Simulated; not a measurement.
# What r²SCAN and CCSD(T) cost for CHLiSe

CHLiSe (SMILES [Li-]1[CH]=[Se+]1) has 4 atoms, and is taken here as neutral and with spin multiplicity 1. A run at the CCSD(T)/def2-TZVPP level (112 basis functions) took 15 s, on 1 thread of an Arm Neoverse V1. Every run below took under a minute.

Neighbour distances: C–Se 1.81 Å, Li–Se 2.36 Å, Li–C 1.92 Å, C–H 1.11 Å. Single points, computed with an electronic-structure code. Hardware for each run: 1 thread of an Arm Neoverse V1.
- PBE0 (def2-TZVPD, 120 functions; also forces): 3.9 s; energy −2447.40451 hartree, HOMO–LUMO gap 3.56 eV, dipole 4.12 D
- CCSD(T) (def2-TZVPP, 112 functions; 10 frozen orbitals): 15 s; energy −2446.22288 hartree, correlation energy −0.50182 hartree

No ratio is drawn from the two times, since the runs differ in settings.

Another geometry was used too. Neighbour distances: C–Se 1.80 Å, Li–Se 2.62 Å, Li–C 1.91 Å, C–H 1.10 Å. Single point, computed with an electronic-structure code. Settings: def2-SVP (60 functions); no search from other starts. r²SCAN-D4 took 1.7 s on 1 thread of an Arm Neoverse V1. Result: energy −2447.37617 hartree.

The CCSD(T)/def2-TZVPP run was launched with `dft run input.yaml --threads 1 --pin off --max-ram 2610MiB --events-out events.jsonl --progress --plain --runs-dir runs`.

Each time is the wall time of a single run on a shared host, where other jobs can slow it. The times of the program are those of a development build of December 2026. Unless noted, its times include a search for a lower state from other starts. Results belong to these settings; their convergence is not shown here.
